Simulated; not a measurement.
# The cost of calculations on C4H6B2O

C4H6B2O (SMILES Bc1coc(B)c1) has 13 atoms, and is taken here as neutral and with spin multiplicity 1. A run at the CCSD(T)/def2-SVP level (128 basis functions) took 32 s, on 2 threads of an Arm Neoverse V2. Every run below took under a minute.

Neighbour distances include: C–O 1.31 to 1.39 Å, C–C 1.38 to 1.43 Å, B–C 1.52 to 1.53 Å, C–H 1.09 Å. Single points, computed with an electronic-structure code. Each run used 2 threads of an Arm Neoverse V2.

| Method | Basis | Energy (hartree) | Correlation energy (hartree) | Wall time | Notes |
| --- | --- | --- | --- | --- | --- |
| MP2 | def2-TZVPP (301 functions) | −280.30875 | −1.05045 | 16 s | 7 frozen orbitals |
| CCSD(T) | def2-SVP (128 functions) | −279.88812 | −0.94325 | 32 s | 7 frozen orbitals |

No ratio is drawn from the two times, since the runs differ in settings.

Another geometry was used too. Neighbour distances include: C–O 1.32 to 1.38 Å, C–C 1.38 to 1.42 Å, B–C 1.52 to 1.53 Å, C–H 1.07 Å. Single point, computed with an electronic-structure code. Settings: def2-SVP (128 functions); no search from other starts. r²SCAN-D4 took 2.8 s on 2 threads of an Arm Neoverse V2. Result: energy −280.53187 hartree, HOMO–LUMO gap 4.06 eV.

The CCSD(T)/def2-SVP run was launched with `dft run input.yaml --threads 2 --pin off --max-ram 5220MiB --events-out events.jsonl --progress --plain --runs-dir runs`.

Times are wall-clock times, each measured once on a shared host, where other jobs can slow it. The times of the program are those of a development build of December 2026. Unless noted, its times include a search for a lower state from other starts. The results hold for the settings shown, and need not be converged.
